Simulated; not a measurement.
# C3H5ClN2Si at 2 levels of theory: results, times and hardware

C3H5ClN2Si (SMILES [SiH3]c1n[nH]cc1Cl) has 12 atoms, and is taken here as neutral and with spin multiplicity 1. A run at the r²SCAN-D4/def2-SVP level (131 basis functions) finished in 3.3 s, on 2 threads of an Arm Neoverse V2. Every run below took under ten seconds.

Neighbour distances include: C–Cl 1.71 Å, Si–C 1.88 Å, N–N 1.33 Å, C–N 1.32 to 1.35 Å. Single points, computed with an electronic-structure code. Hardware for each run: 2 threads of an Arm Neoverse V2.
- r²SCAN-D4 (def2-SVP, 131 functions; no search from other starts): 3.3 s; energy −975.91120 hartree, HOMO–LUMO gap 5.40 eV
- HF (STO-3G, 48 functions): 0.26 s; energy −962.76019 hartree

No ratio is drawn from the two times, since the runs differ in settings.

The r²SCAN-D4/def2-SVP run was launched with `dft run input.yaml --threads 2 --pin off --max-ram 5220MiB --events-out events.jsonl --progress --plain --runs-dir runs`.

Times are wall-clock times, each measured once on a shared host, where other jobs can slow it. The program was a development build of December 2026, and later builds may differ in speed. Unless noted, its times include a search for a lower state from other starts. The results hold for the settings shown, and need not be converged.
